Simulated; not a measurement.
# How long does CCSD(T) take for CH5BOSi?

CH5BOSi has 9 atoms, and is taken here as neutral and with spin multiplicity 1. A run at the CCSD(T)/def2-TZVPP level (205 basis functions) took 71 s, on 2 threads of an Arm Neoverse V2. Every run below took under five minutes.

Neighbour distances include: Si–C 1.89 Å, B–O 1.35 Å, B–C 1.57 Å, Si–H 1.54 Å. Single points, computed with an electronic-structure code. Settings: def2-TZVPP (205 functions). Each one ran with 2 threads of an Arm Neoverse V2.

| Method | Energy (hartree) | Correlation energy (hartree) | HOMO–LUMO gap (eV) | Wall time | Notes |
| --- | --- | --- | --- | --- | --- |
| PBE-D4 | −430.41078 | – | – | 2.1 s |  |
| r²SCAN-D4 | −430.62570 | – | – | 5.5 s |  |
| B3LYP-D4 | −430.77794 | – | – | 3.1 s |  |
| PBE0-D4 | −430.44992 | – | 3.85 | 3.3 s |  |
| ωB97M-V | −430.65822 | – | – | 11 s |  |
| CCSD(T) | −430.00370 | −0.68460 | – | 71 s | 8 frozen orbitals |

At the same numerical settings on the same kind of machine, r²SCAN-D4 took about 2.6 times as long as PBE-D4, ωB97M-V about 5.0 times and CCSD(T) about 33 times.

The CCSD(T) run was launched with `dft run in.yaml --threads 2 --pin off --events-out ev --progress --plain --max-ram 4352MiB`.

Each time is the wall time of a single run on a shared host, where other jobs can slow it. The program was a development build of December 2026, and later builds may differ in speed. Unless noted, its times include a search for a lower state from other starts. Results belong to these settings; their convergence is not shown here.
